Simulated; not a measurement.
# Timings for CH3F2InSe: HF and r²SCAN

CH3F2InSe (SMILES FC[Se][InH][F]) has 8 atoms, and is taken here as neutral and with spin multiplicity 1. A run at the r²SCAN-D4/def2-SVP level (115 basis functions) needed 2.6 s, on 2 threads of an Arm Neoverse V1. Every run below took under ten seconds.

Neighbour distances include: In–Se 2.55 Å, In–F 1.97 Å, C–Se 1.98 Å, C–F 1.38 Å. Single points, run with an electronic-structure code. Each run used 2 threads of an Arm Neoverse V1.

| Method | Basis | Energy (hartree) | HOMO–LUMO gap (eV) | Wall time | Notes |
| --- | --- | --- | --- | --- | --- |
| r²SCAN-D4 | def2-SVP (115 functions) | −2830.79489 | 4.13 | 2.6 s | no search from other starts; core potential |
| HF | STO-3G (63 functions) | −8291.71344 | – | 0.77 s |  |

No ratio is drawn from the two times, since the runs differ in settings.

The r²SCAN-D4/def2-SVP run was launched with `dft run input.yaml --threads 2 --pin off --max-ram 5220MiB --events-out events.jsonl --progress --plain --runs-dir runs`.

Times are wall-clock times, each measured once on a host shared with other jobs, which makes it rough. The times of the program are those of a development build of December 2026. Unless noted, its times include a search for a lower state from other starts. The results hold for the settings shown, and need not be converged.
